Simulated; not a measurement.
# What r²SCAN and PBE0 cost for CdTlBr3

The system is a crystal of composition CdTlBr3. A run at the PBE0 level (20 atoms, 2×6×2 k mesh) finished in 9.5 min, on 6 threads of an Intel Xeon Platinum 8488C (Sapphire Rapids).

Cell: 20 atoms, space group Pnma, edges of 9.518, 4.155 and 15.490 Å, angles of 90°, 30.63 Å³ per atom. Single points with forces, stress, DOS, Bader charges, populations and fields on a grid, run with an electronic-structure code. Settings: no spin polarisation. Hardware for each run: 6 threads of an Intel Xeon Platinum 8488C (Sapphire Rapids).
- r²SCAN (plane waves to 500 eV with PAW (an earlier set); 4×8×2 mesh; also bands on a path): 2.0 min; gap 3.24 eV, pressure 0.0 GPa, largest force 0.003 eV/Å
- PBE0 (plane waves to 420 eV with PAW (an earlier set); 2×6×2 mesh): 9.5 min; gap 4.33 eV, pressure 0.4 GPa, largest force 0.064 eV/Å

No cost ratio is given, since the runs differ in settings.

Starting cell: 20 atoms, space group Pnma, edges of 9.379, 4.130 and 15.419 Å, angles of 90°, 29.86 Å³ per atom. Relaxation of cell and atoms, computed with an electronic-structure code. Settings: plane waves to 500 eV with PAW (an earlier set); a 4×6×2 k mesh; no spin polarisation. r²SCAN took 3.7 min on 6 threads of an Intel Xeon Platinum 8488C (Sapphire Rapids). Result: relaxed volume 30.63 Å³/atom, gap 3.24 eV.

The PBE0 run was launched with `dft run input.yaml --threads 6 --pin off --max-ram 14336MiB --backend cpu --events-out ev --progress --plain --runs-dir out`.

Times are wall-clock times, each measured once on a shared host, where other jobs can slow it. The program was a development build of December 2026, and later builds may differ in speed. Gaps are read on the k mesh, which can miss the band edges. Results belong to these settings; their convergence is not shown here.
